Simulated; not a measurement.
# What PBE and MP2 cost for C12H14F2W

C12H14F2W has 29 atoms, and is taken here as neutral and with spin multiplicity 1. A run at the MP2/def2-SVP level (298 basis functions) took 7.5 s, on 6 threads of an Intel Xeon 6975P-C (Granite Rapids), building on an earlier run. Every run below took under a minute.

Neighbour distances: W–F 1.97 to 1.98 Å, W–C 2.22 to 2.44 Å, C–C 1.41 to 1.49 Å, C–H 1.08 to 1.10 Å. Single points, run with an electronic-structure code. Settings: no search from other starts; core potential; started from an earlier run. Hardware for each run: 6 threads of an Intel Xeon 6975P-C (Granite Rapids).

| Method | Basis | Energy (hartree) | Correlation energy (hartree) | HOMO–LUMO gap (eV) | Wall time | Notes |
| --- | --- | --- | --- | --- | --- | --- |
| PBE-D4 | def2-SVP (298 functions) | −731.39188 | – | 2.32 | 3.1 s |  |
| r²SCAN-D4 | def2-TZVP (558 functions) | −732.56410 | – | 2.66 | 11 s |  |
| PBE0-D4 | def2-SVP (298 functions) | −731.39091 | – | 4.35 | 6.0 s |  |
| MP2 | def2-SVP (298 functions) | −729.77005 | −2.40158 | – | 7.5 s | 14 frozen orbitals |

No ratio to PBE-D4/def2-SVP is drawn for r²SCAN-D4/def2-TZVP, PBE0-D4/def2-SVP or MP2/def2-SVP, because of different settings or a start from an earlier run.

The MP2/def2-SVP run was launched with `dft run in.yaml --threads 6 --pin off --events-out ev --progress --plain --max-ram 7833MiB`.

Times are wall-clock times, each measured once on a shared host, where other jobs can slow it. The times of the program are those of a development build of December 2026. The results hold for the settings shown, and need not be converged.
